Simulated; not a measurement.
# Timings for CH3F3Ti: PBE, PBE0 and more

CH3F3Ti has 8 atoms, and is taken here with a charge of +1 and with spin multiplicity 2. A run at the PBE0-D4/def2-TZVP level (187 basis functions) finished in 3.8 s, on 4 threads of an Arm Neoverse V2, building on an earlier run. Every run below took under ten seconds.

Neighbour distances: Ti–F 1.74 Å, Ti–C 2.04 Å, C–H 1.10 Å. Single points, run with an electronic-structure code. Settings: def2-TZVP (187 functions); unrestricted; no search from other starts; started from an earlier run. Hardware for each run: 4 threads of an Arm Neoverse V2.

| Method | Energy (hartree) | Wall time |
| --- | --- | --- |
| PBE-D4 | −1188.34797 | 2.7 s |
| r²SCAN-D4 | −1188.72523 | 6.0 s |
| PBE0-D4 | −1188.33896 | 3.8 s |

No ratio to PBE-D4 is drawn for r²SCAN-D4 or PBE0-D4, because of a start from an earlier run.

The PBE0-D4 run was launched with `dft run in.yaml --threads 4 --pin off --events-out ev --progress --plain --max-ram 3916MiB`.

Times are wall-clock times, each measured once on a host shared with other jobs, which makes it rough. The program was a development build of December 2026, and later builds may differ in speed. The results hold for the settings shown, and need not be converged.
